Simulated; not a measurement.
# What PBE and r²SCAN cost for LuCd3

The system is a crystal of composition LuCd3. A relaxation of cell and atoms at the r²SCAN level (8 atoms, 6×6×6 k mesh) needed 1.9 min, on 8 threads of an Arm Neoverse V2. Every run below took under five minutes.

Starting cell: 8 atoms, space group Cmcm, edges of 6.377, 6.377 and 4.787 Å, angles of 90°, 90° and 111.7°, 22.62 Å³ per atom. Relaxations of cell and atoms, run with an electronic-structure code. Further output: fields on a grid. Settings: a 6×6×6 k mesh; no spin polarisation.
- PBE (plane waves to 420 eV with PAW): 18 s on 8 threads of an AMD EPYC 9R45 (Zen 5); relaxed volume 23.21 Å³/atom, no gap
- PBEsol (plane waves to 420 eV with PAW): 32 s on 8 threads of an AMD EPYC 9R45 (Zen 5); relaxed volume 21.74 Å³/atom, no gap
- r²SCAN (plane waves to 500 eV with PAW): 1.9 min on 8 threads of an Arm Neoverse V2; relaxed volume 22.45 Å³/atom, no gap

No ratio to PBE is drawn for r²SCAN, since the runs differ in hardware and settings.

The r²SCAN run was launched with `dft run input.yaml --threads 8 --pin off --max-ram 14336MiB --backend cpu --events-out ev --progress --plain --runs-dir out`.

Times are wall-clock times, each measured once on a host shared with other jobs, which makes it rough. The program was a development build of December 2026, and later builds may differ in speed. The results hold for the settings shown, and need not be converged.
